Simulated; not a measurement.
How long does r²SCAN take for Ru2AlSi?

The system is a crystal of composition Ru2AlSi. A relaxation of cell and atoms at the r²SCAN level (4 atoms, 14×14×14 k mesh) finished in 54 s, on 1 thread of an Arm Neoverse V2. Every run below took under a minute.

Starting cell: 4 atoms, space group Fm-3m, edges of 4.183 Å, angles of 60°, 12.94 Å³ per atom. Relaxations of cell and atoms, computed with an electronic-structure code. Settings: a 14×14×14 k mesh; no spin polarisation.

Method  Basis        Relaxed volume (Å³/atom)  Gap (eV)  Wall time  Hardware
PBE     PAW, 420 eV  12.93                     none      13 s       1 thread, Intel Xeon Platinum 8488C (Sapphire Rapids)
r²SCAN  PAW, 500 eV  12.64                     none      54 s       1 thread, Arm Neoverse V2

No cost ratio is given, since the runs differ in hardware and settings.

The r²SCAN run was launched with:
    dft run input.yaml --threads 1 --pin off --max-ram 2560MiB --backend cpu --events-out ev --progress --plain --runs-dir out

Each time is the wall time of a single run on a host shared with other jobs, which makes it rough. The times of the program are those of a development build of December 2026. Results belong to these settings; their convergence is not shown here.
